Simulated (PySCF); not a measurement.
BSiH3OBrCl: results and run times by method

The system is BSiH3OBrCl in a periodic box. A run at the G₀W₀@PBE0 level (8 atoms, 1×1×1 k mesh) needed 43 s in PySCF, on 2 threads of an Intel Xeon at 2.7 GHz, building on an earlier run.

Cell: 8 atoms, edges of 14.000, 13.000 and 13.000 Å, angles of 90°. Single points, computed with PySCF 2.14.0. Settings: Gaussian basis def2-svp (all-electron); a 1×1×1 k mesh; no spin polarisation; integrals read from an earlier run. Each one ran with 2 threads of an Intel Xeon at 2.7 GHz.

Method     Gap (eV)  Correlation energy (eV/atom)  Wall time  Notes
RPA@PBE    –         −3.809                        73 s       21 frozen bands; time includes a second solve with a finite-size correction
G₀W₀@PBE0  11.47     –                             43 s       21 frozen bands

No ratio is drawn from the two times, because of a start from an earlier run. The 11.47 eV of G₀W₀@PBE0 is a quasiparticle gap; its starting point has 7.89 eV.

The G₀W₀@PBE0 run was launched with:
    OMP_NUM_THREADS=2 python -u run.py > log

Each time is the wall time of a single run on a host shared with other jobs, which makes it rough. Gaps lie between the cell's highest filled and lowest empty level on the k mesh. The results hold for the settings shown, and need not be converged.
